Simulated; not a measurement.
# C4H8Cl2OSi at 3 levels of theory: results, times and hardware

C4H8Cl2OSi (SMILES C=CCO[Si](C)(Cl)Cl) has 16 atoms, and is taken here as neutral and with spin multiplicity 1. A run at the CCSD(T)/def2-SVP level (164 basis functions) took 58 s, on 4 threads of an Arm Neoverse V1. Every run below took under a minute.

Neighbour distances include: Si–Cl 2.07 Å, Si–O 1.64 Å, Si–C 1.84 Å, C–O 1.43 Å. Single points, run with an electronic-structure code. Each run used 4 threads of an Arm Neoverse V1.
- MP2 (def2-TZVPP, 393 functions; 20 frozen orbitals): 15 s; energy −1440.60095 hartree, correlation energy −1.39469 hartree
- CCSD(T) (def2-SVP, 164 functions; 20 frozen orbitals): 58 s; energy −1439.71411 hartree, correlation energy −1.19902 hartree

No ratio is drawn from the two times, since the runs differ in settings.

Another geometry was used too. Neighbour distances include: Si–Cl 2.00 to 2.03 Å, Si–O 1.62 Å, Si–C 1.90 Å, C–O 1.41 Å. Single point, run with an electronic-structure code. Settings: def2-SVP (164 functions); no search from other starts. r²SCAN-D4 took 3.0 s on 4 threads of an Arm Neoverse V1. Result: energy −1441.71831 hartree.

The CCSD(T)/def2-SVP run was launched with `dft run input.yaml --threads 4 --pin off --max-ram 7830MiB --events-out events.jsonl --progress --plain --runs-dir runs`.

Times are wall-clock times, each measured once on a host shared with other jobs, which makes it rough. The times of the program are those of a development build of December 2026. Unless noted, its times include a search for a lower state from other starts. The results hold for the settings shown, and need not be converged.
